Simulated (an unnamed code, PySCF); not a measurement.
# How long does PBE0 take for C5H7O2P?

C5H7O2P (SMILES C#CP(=O)(O)C1CC1) has 15 atoms, and is taken here as neutral and with spin multiplicity 1. An NMR calculation at the PBE0/pcSseg-1 level (178 basis functions) took 32 s in PySCF, on 1 thread of an Arm Neoverse V2.

Neighbour distances include: P–O 1.47 to 1.61 Å, C–P 1.78 to 1.81 Å, C–C 1.20 to 1.50 Å, O–H 0.96 Å. Single points, run with the unnamed code. Each run used 2 threads of an Intel Xeon at 2.7 GHz.
- r²SCAN-D4 (def2-SVP, 151 functions; no search from other starts): energy −685.90859 hartree
- HF (STO-3G, 51 functions): energy −675.46264 hartree

Neighbour distances include: P–O 1.47 to 1.61 Å, C–P 1.78 to 1.81 Å, C–C 1.20 to 1.50 Å, O–H 0.96 Å. NMR calculation with field gradients and fields on a grid, computed with PySCF 2.14.0 (with in-house routines). Settings: pcSseg-1 (178 functions); density fitting. PBE0 took 32 s on 1 thread of an Arm Neoverse V2. Result: mean C shielding 146.8 ppm, mean H shielding 30.37 ppm, HOMO–LUMO gap 8.05 eV.

The r²SCAN-D4/def2-SVP run was launched with `dft run input.yaml --threads 2 --pin off --max-ram 5220MiB --events-out events.jsonl --progress --plain --runs-dir runs`.

Each time is the wall time of a single run on a host shared with other jobs, which makes it rough. The unnamed code was a development build of December 2026. Results belong to these settings; their convergence is not shown here.
